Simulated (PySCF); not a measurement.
C3H6O2S: results and run times by method

C3H6O2S (SMILES C=CS(C)(=O)=O) has 12 atoms, and is taken here as neutral and with spin multiplicity 1. An NMR calculation at the B97-2/pcSseg-1 level (139 basis functions) finished in 11 s in PySCF, on 1 thread of an Arm Neoverse V1. Every run below took under a minute.

Neighbour distances: S–O 1.46 Å, C–S 1.78 Å, C–C 1.33 Å, C–H 1.09 to 1.10 Å. NMR calculations, computed with PySCF 2.14.0 (with in-house routines). Settings: pcSseg-1 (139 functions); density fitting. Hardware for each run: 1 thread of an Arm Neoverse V1.

Method     Mean C shielding (ppm)  Mean H shielding (ppm)  HOMO–LUMO gap (eV)  Wall time
LDA        65.4                    26.20                   4.60                14 s
PBE        70.5                    26.67                   4.66                18 s
B97-2      75.6                    26.83                   6.80                11 s
CAM-B3LYP  69.0                    26.76                   9.67                15 s
LC-ωPBE    74.3                    26.70                   12.16               20 s

At the same numerical settings on the same kind of machine, LC-ωPBE took about 1.1 times as long as PBE.

Each time is the wall time of a single run on a shared host, where other jobs can slow it. Results belong to these settings; their convergence is not shown here.
